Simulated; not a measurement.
# Ti12Ga11O15 at 2 levels of theory: results, times and hardware

The system is an interface cell of composition Ti12Ga11O15. A relaxation of the atoms at the r²SCAN+rVV10 level (38 atoms, 9×9×1 k mesh) took 25 s, on one NVIDIA H100 GPU and 4 threads of an AMD EPYC 7R13 (Zen 3). Every run below took under a minute.

Starting cell: 38 atoms, edges of 4.975, 4.975 and 32.914 Å, angles of 90°, 90° and 120°. Relaxation of the atoms, computed with an electronic-structure code. Settings: plane waves to 500 eV with PAW (an earlier set); a 9×9×1 k mesh; no spin polarisation. r²SCAN+rVV10 took 25 s on one NVIDIA H100 GPU and 4 threads of an AMD EPYC 7R13 (Zen 3). Result: no gap.

Another structure of this composition, at the start: 38 atoms, edges of 5.029, 5.029 and 32.944 Å, angles of 90°, 90° and 120°. Relaxation of the atoms, run with an electronic-structure code. Settings: plane waves to 420 eV with PAW (an earlier set); a 9×9×1 k mesh; no spin polarisation. PBE-D3(BJ) took 12 s on one NVIDIA H100 GPU and 4 threads of an AMD EPYC 7R13 (Zen 3). Result: no gap.

Times are wall-clock times, each measured once on a host shared with other jobs, which makes it rough. Other jobs may have used the GPU too. The times of the program are those of a development build of December 2026. Results belong to these settings; their convergence is not shown here.
